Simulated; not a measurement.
# Mo2S4: results and run times by method

Mo2S4 has 6 atoms, and is taken here with a charge of −1 and with spin multiplicity 2. A run at the PBE0-D4/def2-TZVPD level (264 basis functions) took 1.7 min, on 4 threads of an Arm Neoverse V1. Every run below took under five minutes.

Neighbour distances: Mo–Mo 2.37 Å, Mo–S 2.11 to 2.30 Å. Single points, run with an electronic-structure code. Settings: def2-TZVPD (264 functions); unrestricted; no search from other starts; core potential. Hardware for each run: 4 threads of an Arm Neoverse V1.
- PBE-D4 (started from an earlier run): 20 s; energy −1728.96426 hartree
- r²SCAN-D4 (started from an earlier run): 80 s; energy −1729.52385 hartree
- PBE0-D4: 1.7 min; energy −1728.96486 hartree

No ratio to PBE-D4 is drawn for r²SCAN-D4 or PBE0-D4, because of different settings or a start from an earlier run. ⟨S²⟩ of the unrestricted determinant reaches 1.33, against 0.75 for a pure spin state.

The PBE0-D4 run was launched with `dft run in.yaml --threads 4 --pin off --events-out ev --progress --plain --max-ram 4787MiB`.

Times are wall-clock times, each measured once on a host shared with other jobs, which makes it rough. The program was a development build of December 2026, and later builds may differ in speed. Results belong to these settings; their convergence is not shown here.
